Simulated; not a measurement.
# C2H5NSi at 2 levels of theory: results, times and hardware

C2H5NSi has 9 atoms, and is taken here with a charge of −1 and with spin multiplicity 2. A run at the r²SCAN/def2-SVPD level (124 basis functions) needed 69 s, on 2 threads of an Arm Neoverse V1. Every run below took under five minutes.

Neighbour distances include: Si–N 1.79 Å, Si–C 1.79 Å, C–N 1.28 Å, C–C 1.48 Å. Single point with forces, computed with an electronic-structure code. Settings: def2-SVPD (124 functions); restricted open-shell; density fitting. r²SCAN took 69 s on 2 threads of an Arm Neoverse V1. Result: energy −423.07131 hartree.

Another geometry was used too. Neighbour distances include: Si–N 1.77 Å, Si–C 1.80 Å, C–N 1.25 Å, C–C 1.55 Å. The geometry need not be a minimum. Single point, computed with an electronic-structure code. Settings: 6-31G* (70 functions); unrestricted. PBE took 3.7 s on 2 threads of an Arm Neoverse V1. Result: energy −422.99363 hartree.

The r²SCAN/def2-SVPD run was launched with `dft run in.yaml --threads 2 --pin off --events-out ev --progress --plain --max-ram 4352MiB`.

Each time is the wall time of a single run on a shared host, where other jobs can slow it. The times of the program are those of a development build of December 2026. Unless noted, its times include a search for a lower state from other starts. Results belong to these settings; their convergence is not shown here.
